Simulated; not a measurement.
# What HF and r²SCAN cost for C5H7Br

C5H7Br (SMILES C=C(C)C=CBr) has 13 atoms, and is taken here as neutral and with spin multiplicity 1. A run at the r²SCAN-D4/def2-SVP level (137 basis functions) finished in 3.3 s, on 2 threads of an Arm Neoverse V1. Every run below took under ten seconds.

Neighbour distances: C–Br 1.89 Å, C–C 1.33 to 1.50 Å, C–H 1.08 to 1.09 Å. Single points, run with an electronic-structure code. Each one ran with 2 threads of an Arm Neoverse V1.
- r²SCAN-D4 (def2-SVP, 137 functions; no search from other starts): 3.3 s; energy −2768.27499 hartree, HOMO–LUMO gap 4.02 eV
- HF (STO-3G, 50 functions): 0.30 s; energy −2735.69254 hartree

No cost ratio is given, since the runs differ in settings.

The r²SCAN-D4/def2-SVP run was launched with `dft run input.yaml --threads 2 --pin off --max-ram 5220MiB --events-out events.jsonl --progress --plain --runs-dir runs`.

Times are wall-clock times, each measured once on a host shared with other jobs, which makes it rough. The times of the program are those of a development build of December 2026. Unless noted, its times include a search for a lower state from other starts. The results hold for the settings shown, and need not be converged.
